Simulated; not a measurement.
# C4H4BClS: results and run times by method

C4H4BClS (SMILES Bc1cc(Cl)cs1) has 11 atoms, and is taken here as neutral and with spin multiplicity 1. A run at the CCSD(T)/def2-SVP level (126 basis functions) needed 18 s, on 2 threads of an Arm Neoverse V2. Every run below took under a minute.

Neighbour distances include: C–Cl 1.74 Å, C–S 1.71 to 1.75 Å, C–C 1.38 to 1.41 Å, B–C 1.52 Å. Single points, run with an electronic-structure code. Hardware for each run: 2 threads of an Arm Neoverse V2.

| Method | Basis | Energy (hartree) | Correlation energy (hartree) | Wall time | Notes |
| --- | --- | --- | --- | --- | --- |
| MP2 | def2-TZVPP (295 functions) | −1036.66696 | −1.09263 | 9.6 s | 15 frozen orbitals |
| CCSD(T) | def2-SVP (126 functions) | −1036.03284 | −0.95583 | 18 s | 15 frozen orbitals |

No cost ratio is given, since the runs differ in settings.

Another geometry was used too. Neighbour distances include: C–Cl 1.72 Å, C–S 1.70 to 1.75 Å, C–C 1.37 to 1.40 Å, B–C 1.52 Å. Single point, computed with an electronic-structure code. Settings: def2-SVP (126 functions); no search from other starts. r²SCAN-D4 took 2.4 s on 2 threads of an Arm Neoverse V2. Result: energy −1037.48692 hartree, HOMO–LUMO gap 3.50 eV.

The CCSD(T)/def2-SVP run was launched with `dft run input.yaml --threads 2 --pin off --max-ram 5220MiB --events-out events.jsonl --progress --plain --runs-dir runs`.

Each time is the wall time of a single run on a host shared with other jobs, which makes it rough. The times of the program are those of a development build of December 2026. Unless noted, its times include a search for a lower state from other starts. Results belong to these settings; their convergence is not shown here.
